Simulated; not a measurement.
# Timings for AlSiH4O2Br: LC-ωPBE and B97

AlSiH4O2Br has 9 atoms, and is taken here with a charge of −1 and with spin multiplicity 2. A run at the B97/aug-cc-pVTZ level (343 basis functions) finished in 4.3 min, on 4 threads of an Arm Neoverse V2.

Neighbour distances include: Si–Br 2.63 Å, Al–Br 2.49 Å, Al–Si 2.43 Å, Si–O 1.63 Å. Single point with forces, run with an electronic-structure code. Settings: aug-cc-pVTZ (343 functions); restricted open-shell. B97 took 4.3 min on 4 threads of an Arm Neoverse V2. Result: energy −3258.93295 hartree.

Another geometry was used too. Neighbour distances include: Si–Br 2.53 Å, Al–Br 2.39 Å, Al–Si 2.33 Å, Si–O 1.56 Å. The geometry need not be a minimum. Single point with forces, run with an electronic-structure code. Settings: def2-mTZVP (140 functions); restricted open-shell. LC-ωPBE took 15 s on 4 threads of an Arm Neoverse V2. Result: energy −3258.44198 hartree.

The B97/aug-cc-pVTZ run was launched with `dft run in.yaml --threads 4 --pin off --events-out ev --progress --plain --max-ram 10444MiB`.

Each time is the wall time of a single run on a shared host, where other jobs can slow it. The times of the program are those of a development build of December 2026. Unless noted, its times include a search for a lower state from other starts. The results hold for the settings shown, and need not be converged.
